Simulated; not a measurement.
# What r²SCAN and PBE0 cost for C3H9LiSi

C3H9LiSi (SMILES [Li][SiH](C)CC) has 14 atoms, and is taken here as neutral and with spin multiplicity 3, which need not be its ground state. A run at the PBE0/def2-TZVPD level (252 basis functions) finished in 51 s, on 2 threads of an Intel Xeon at 2.5 GHz (Skylake/Cascade Lake).

Neighbour distances include: Si–C 1.93 Å, Li–Si 2.49 Å, C–C 1.53 Å, Si–H 1.52 Å. Single point, run with an electronic-structure code. Settings: def2-TZVPD (252 functions); unrestricted. PBE0 took 51 s on 2 threads of an Intel Xeon at 2.5 GHz (Skylake/Cascade Lake). Result: energy −416.41258 hartree.

Another geometry was used too. Neighbour distances include: Si–C 1.92 to 1.94 Å, Li–Si 2.44 Å, C–C 1.52 Å, Si–H 1.50 Å. Single point, computed with an electronic-structure code. Settings: def2-SVP (114 functions); unrestricted; no search from other starts. r²SCAN-D4 took 8.7 s on 2 threads of an Intel Xeon at 2.5 GHz (Skylake/Cascade Lake). Result: energy −416.35327 hartree.

The PBE0/def2-TZVPD run was launched with `dft run input.yaml --threads 2 --pin off --max-ram 4350MiB --events-out events.jsonl --progress --plain --runs-dir runs`.

Times are wall-clock times, each measured once on a host shared with other jobs, which makes it rough. The times of the program are those of a development build of December 2026. Unless noted, its times include a search for a lower state from other starts. The results hold for the settings shown, and need not be converged.
